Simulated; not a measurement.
C4H3Cl2F at 2 levels of theory: results, times and hardware

C4H3Cl2F (SMILES FC1C2(Cl)CC12Cl) has 10 atoms, and is taken here as neutral and with spin multiplicity 1. A run at the r²SCAN-D4/def2-SVP level (121 basis functions) took 2.3 s, on 2 threads of an Intel Xeon at 2.7 GHz. Every run below took under ten seconds.

Neighbour distances: C–Cl 1.71 Å, C–F 1.35 Å, C–C 1.50 Å, C–H 1.08 to 1.09 Å. Single points, computed with an electronic-structure code. Each one ran with 2 threads of an Intel Xeon at 2.7 GHz.

Method     Basis                     Energy (hartree)  Wall time  Notes
r²SCAN-D4  def2-SVP (121 functions)  −1173.70638       2.3 s      no search from other starts
HF         STO-3G (46 functions)     −1158.44304       0.35 s

No cost ratio is given, since the runs differ in settings.

The r²SCAN-D4/def2-SVP run was launched with:
    dft run input.yaml --threads 2 --pin off --max-ram 4350MiB --events-out events.jsonl --progress --plain --runs-dir runs

Times are wall-clock times, each measured once on a host shared with other jobs, which makes it rough. The times of the program are those of a development build of December 2026. Unless noted, its times include a search for a lower state from other starts. The results hold for the settings shown, and need not be converged.
